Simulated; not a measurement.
Cs2NaLuCl6 at 3 levels of theory: results, times and hardware

The system is a crystal of composition Cs2NaLuCl6. A relaxation of cell and atoms at the r²SCAN level (10 atoms, 4×4×4 k mesh) finished in 79 s, on 8 threads of an Intel Xeon at 2.5 GHz (Skylake/Cascade Lake). Every run below took under five minutes.

Starting cell: 10 atoms, space group Fm-3m, edges of 7.650 Å, angles of 60°, 31.66 Å³ per atom. Relaxations of cell and atoms, run with an electronic-structure code. Settings: a 4×4×4 k mesh; no spin polarisation.

Method  Basis        Relaxed volume (Å³/atom)  Gap (eV)  Wall time  Hardware
LDA     PAW, 420 eV  27.50                     5.17      61 s       4 threads, Intel Xeon at 2.5 GHz (Skylake/Cascade Lake)
PBEsol  PAW, 420 eV  29.56                     5.36      58 s       4 threads, Intel Xeon at 2.5 GHz (Skylake/Cascade Lake)
r²SCAN  PAW, 500 eV  30.29                     5.99      79 s       8 threads, Intel Xeon at 2.5 GHz (Skylake/Cascade Lake)

No ratio to LDA is drawn for r²SCAN, since the runs differ in hardware and settings.

The r²SCAN run was launched with:
    dft run input.yaml --threads 8 --pin off --max-ram 22528MiB --backend cpu --events-out ev --progress --plain --runs-dir out

Each time is the wall time of a single run on a host shared with other jobs, which makes it rough. The times of the program are those of a development build of December 2026. Gaps are read on the k mesh, which can miss the band edges. The results hold for the settings shown, and need not be converged.
